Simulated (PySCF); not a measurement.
# How long does PBE0 take for C6H10F2?

C6H10F2 (SMILES C=C(CCF)CCF) has 18 atoms, and is taken here as neutral and with spin multiplicity 1. An NMR calculation at the PBE0/pcSseg-1 level (186 basis functions) needed 47 s in PySCF, on 1 thread of an Arm Neoverse N1. Every run below took under a minute.

Neighbour distances: C–F 1.38 Å, C–C 1.32 to 1.53 Å, C–H 1.08 to 1.09 Å. NMR calculations, run with PySCF 2.14.0 (with in-house routines). Settings: density fitting.
- LC-ωPBE (6-31G*, 132 functions): 17 s on 1 thread of an AMD EPYC 9R45 (Zen 5); mean C shielding 118.9 ppm, mean H shielding 28.48 ppm, HOMO–LUMO gap 12.98 eV
- PBE0 (pcSseg-1, 186 functions): 47 s on 1 thread of an Arm Neoverse N1; mean C shielding 98.5 ppm, mean H shielding 27.68 ppm, HOMO–LUMO gap 7.68 eV

No cost ratio is given, since the runs differ in hardware and settings.

Each time is the wall time of a single run on a shared host, where other jobs can slow it. Results belong to these settings; their convergence is not shown here.
